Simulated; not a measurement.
# What PBE and B3LYP cost for Al2BSiH6I

Al2BSiH6I (SMILES [BH2][Al]([I])[AlH][SiH3]) has 11 atoms, and is taken here as neutral and with spin multiplicity 1. A geometry optimisation at the B3LYP-D4/def2-SVP level (124 basis functions) needed 2.4 min, on 2 threads of an Intel Xeon Platinum 8488C (Sapphire Rapids). Every run below took under five minutes.

Neighbour distances at the start include: Al–I 2.58 Å, Al–Si 2.39 Å, Al–Al 2.46 Å, Al–B 2.05 Å. Geometry optimisation, run with an electronic-structure code. Settings: def2-SVP (124 functions); core potential. B3LYP-D4 took 2.4 min on 2 threads of an Intel Xeon Platinum 8488C (Sapphire Rapids). Result: energy −1100.41612 hartree, dipole 2.16 D.

Neighbour distances at the start include: Al–I 2.58 Å, Al–Si 2.39 Å, Al–Al 2.46 Å, Al–B 2.05 Å. Geometry optimisation, computed with an electronic-structure code. Settings: def2-SVP (124 functions); core potential. PBE-D4 took 1.8 min on 4 threads of an Intel Xeon Platinum 8259CL (Cascade Lake). Result: energy −1099.76167 hartree, dipole 1.63 D.

The B3LYP-D4 run was launched with `dft run input.yaml --threads 2 --pin off --max-ram 3072MiB --backend cpu --events-out ev --progress --plain --runs-dir out`.

Times are wall-clock times, each measured once on a host shared with other jobs, which makes it rough. The program was a development build of December 2026, and later builds may differ in speed. Unless noted, its times include a search for a lower state from other starts. Results belong to these settings; their convergence is not shown here.
